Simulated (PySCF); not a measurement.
The cost of calculations on C5H8N2

C5H8N2 has 15 atoms, and is taken here with a charge of −1 and with spin multiplicity 2. A run at the ωB97X-D3(BJ)/ma-def2-TZVP level (293 basis functions) took 62 s in PySCF, on 1 thread of an Intel Xeon. Every run below took under five minutes.

Neighbour distances include: N–N 1.33 Å, C–N 1.33 to 1.35 Å, C–C 1.38 to 1.49 Å, N–H 1.01 Å. Single points, computed with PySCF 2.14.0 (with in-house routines). Settings: unrestricted; density fitting. Each run used 1 thread of an Intel Xeon.

Method         Basis                         Energy (hartree)  Wall time
r²SCAN-D3(BJ)  pcseg-2 (322 functions)       −304.72438        2.6 min
ωB97X-D3(BJ)   ma-def2-TZVP (293 functions)  −305.06347        62 s

No ratio is drawn from the two times, since the runs differ in settings. The highest filled level lies above zero in at least one run, where the extra charge is then held only by the finite basis.

Times are wall-clock times, each measured once on a shared host, where other jobs can slow it. Results belong to these settings; their convergence is not shown here.
